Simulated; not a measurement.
# The cost of calculations on CH2LiSi

CH2LiSi has 5 atoms, and is taken here with a charge of −1 and with spin multiplicity 1. A run at the r²SCAN-D4/def2-SVPD level (72 basis functions) finished in 3.3 s, on 1 thread of an AMD EPYC (Zen 3). Every run below took under ten seconds.

Neighbour distances: Si–C 1.76 Å, Li–Si 2.46 Å, Li–C 1.93 Å, C–H 1.11 Å. No bond of normal length joins CHLiSi and H, which come within 2.24 Å. Single points, run with an electronic-structure code. Each one ran with 1 thread of an AMD EPYC (Zen 3).

| Method | Basis | Energy (hartree) | Wall time | Notes |
| --- | --- | --- | --- | --- |
| r²SCAN-D4 | def2-SVPD (72 functions) | −336.03536 | 3.3 s | no search from other starts |
| HF | STO-3G (21 functions) | −331.14816 | 0.29 s |  |

No ratio is drawn from the two times, since the runs differ in settings.

The r²SCAN-D4/def2-SVPD run was launched with `dft run input.yaml --threads 1 --pin off --max-ram 2610MiB --events-out events.jsonl --progress --plain --runs-dir runs`.

Times are wall-clock times, each measured once on a shared host, where other jobs can slow it. The program was a development build of December 2026, and later builds may differ in speed. Unless noted, its times include a search for a lower state from other starts. Results belong to these settings; their convergence is not shown here.
